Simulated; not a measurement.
CH9BOSi2: results and run times by method

CH9BOSi2 (SMILES B[SiH2]OC[SiH3]) has 14 atoms, and is taken here as neutral and with spin multiplicity 1. A run at the CCSD(T)/def2-TZVPP level (303 basis functions) needed 14 min, on 4 threads of an Arm Neoverse V2.

Neighbour distances include: Si–O 1.65 Å, Si–C 1.89 Å, B–Si 2.01 Å, C–O 1.42 Å. Single points, computed with an electronic-structure code. Each one ran with 4 threads of an Arm Neoverse V2.

Method     Basis                       Energy (hartree)  Correlation energy (hartree)  HOMO–LUMO gap (eV)  Dipole (D)  Wall time  Notes
PBE-D4     def2-TZVPP (303 functions)  −722.13485        –                             2.91                1.13        3.1 s      also forces
r²SCAN-D4  def2-TZVPP (303 functions)  −722.48750        –                             3.55                1.18        5.5 s      also forces
PBE0-D4    def2-TZVPP (303 functions)  −722.21303        –                             5.29                –           3.9 s
ωB97M-V    def2-TZVPP (303 functions)  −722.50479        –                             9.49                1.24        15 s       also forces
ωB97X-V    def2-TZVPP (303 functions)  −722.49470        –                             9.90                –           11 s
B2PLYP     def2-TZVPP (303 functions)  −722.26349        –                             –                   –           7.0 s      13 frozen orbitals
MP2        def2-QZVPP (581 functions)  −721.42262        −0.81236                      –                   –           36 s       13 frozen orbitals
CCSD(T)    def2-TZVPP (303 functions)  −721.44072        −0.85567                      –                   –           14 min     13 frozen orbitals

With matching settings and hardware, r²SCAN-D4/def2-TZVPP took about 1.8 times as long as PBE-D4/def2-TZVPP, and ωB97M-V/def2-TZVPP about 4.7 times. No ratio to PBE-D4/def2-TZVPP is drawn for the other higher levels, since the runs differ in settings.

The CCSD(T)/def2-TZVPP run was launched with:
    dft run in.yaml --threads 4 --pin off --events-out ev --progress --plain --max-ram 10444MiB

Each time is the wall time of a single run on a shared host, where other jobs can slow it. The program was a development build of December 2026, and later builds may differ in speed. Unless noted, its times include a search for a lower state from other starts. The results hold for the settings shown, and need not be converged.
